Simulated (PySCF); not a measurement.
# How long does B3LYP take for C4H5BO?

C4H5BO (SMILES Bc1ccoc1) has 11 atoms, and is taken here as neutral and with spin multiplicity 1. An NMR calculation at the B3LYP/pcSseg-2 level (286 basis functions) finished in 61 s in PySCF, on 1 thread of an Arm Neoverse N1. Every run below took under five minutes.

Neighbour distances include: C–O 1.33 to 1.36 Å, C–C 1.36 to 1.45 Å, B–C 1.52 Å, C–H 1.09 Å. NMR calculations, computed with PySCF 2.14.0 (with in-house routines). Settings: pcSseg-2 (286 functions); density fitting.
- KT2: 79 s on 1 thread of an Arm Neoverse N1; mean C shielding 45.2 ppm, mean H shielding 24.00 ppm, HOMO–LUMO gap 3.51 eV
- PBE: 80 s on 1 thread of an Arm Neoverse N1; mean C shielding 34.1 ppm, mean H shielding 23.87 ppm, HOMO–LUMO gap 3.53 eV
- B3LYP: 61 s on 1 thread of an Arm Neoverse N1; mean C shielding 31.9 ppm, mean H shielding 24.16 ppm, HOMO–LUMO gap 5.02 eV
- PBE0: 30 s on 1 thread of an Arm Neoverse V2; mean C shielding 37.4 ppm, mean H shielding 23.92 ppm, HOMO–LUMO gap 5.42 eV

With matching settings and hardware, B3LYP took about 0.77 times as long as PBE. A ratio under one can come from fewer iterations or a quieter host. No ratio to PBE is drawn for PBE0, since the runs differ in hardware.

Times are wall-clock times, each measured once on a host shared with other jobs, which makes it rough. The results hold for the settings shown, and need not be converged.
